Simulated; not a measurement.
# What HF and r²SCAN cost for C4H7F3Si

C4H7F3Si (SMILES FC(F)C1(F)CC1[SiH3]) has 15 atoms, and is taken here as neutral and with spin multiplicity 1. A run at the r²SCAN-D4/def2-SVP level (151 basis functions) took 2.4 s, on 4 threads of an Arm Neoverse V1. Every run below took under ten seconds.

Neighbour distances include: Si–C 1.89 Å, C–F 1.36 to 1.38 Å, C–C 1.49 to 1.51 Å, Si–H 1.46 Å. Single points, run with an electronic-structure code. Each one ran with 4 threads of an Arm Neoverse V1.

| Method | Basis | Energy (hartree) | Wall time | Notes |
| --- | --- | --- | --- | --- |
| r²SCAN-D4 | def2-SVP (151 functions) | −744.93445 | 2.4 s | no search from other starts |
| HF | STO-3G (51 functions) | −733.38863 | 0.22 s |  |

No cost ratio is given, since the runs differ in settings.

The r²SCAN-D4/def2-SVP run was launched with `dft run input.yaml --threads 4 --pin off --max-ram 7830MiB --events-out events.jsonl --progress --plain --runs-dir runs`.

Times are wall-clock times, each measured once on a host shared with other jobs, which makes it rough. The times of the program are those of a development build of December 2026. Unless noted, its times include a search for a lower state from other starts. The results hold for the settings shown, and need not be converged.
